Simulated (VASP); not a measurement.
# Li2IrGe2: results and run times by method

The system is a crystal of composition Li2IrGe2. A run at the r²SCAN level (5 atoms, 8×8×8 k mesh) finished in 20 min in VASP, with 1 MPI rank on an AMD EPYC (Zen 5).

Cell: 5 atoms, space group Immm, edges of 3.183, 4.287 and 5.818 Å, angles of 68.4°, 74.1° and 90°, 14.11 Å³ per atom. Single points with forces and stress, computed with VASP 6.6.1. Settings: no spin polarisation.
- PBEsol-D3(BJ) (plane waves to 750 eV with PAW (Ge_d, Ir, Li_sv); 6×6×6 mesh): 2.1 min with 1 MPI rank on an Intel Xeon; no gap, pressure 41.8 GPa, largest force 3.699 eV/Å
- r²SCAN (plane waves to 830 eV with PAW (Ge_d, Ir, Li_sv); 8×8×8 mesh): 20 min with 1 MPI rank on an AMD EPYC (Zen 5); no gap, pressure 49.1 GPa, largest force 3.537 eV/Å

No cost ratio is given, since the runs differ in hardware and settings. The forces show that the atoms are well away from equilibrium. The time of r²SCAN includes a first step with PBE, which took 4.4 min.

Each step of the r²SCAN run was launched with `mpirun -np 1 vasp_std > vasp.out`.

Times are wall-clock times, each measured once on a shared host, where other jobs can slow it. The results hold for the settings shown, and need not be converged.
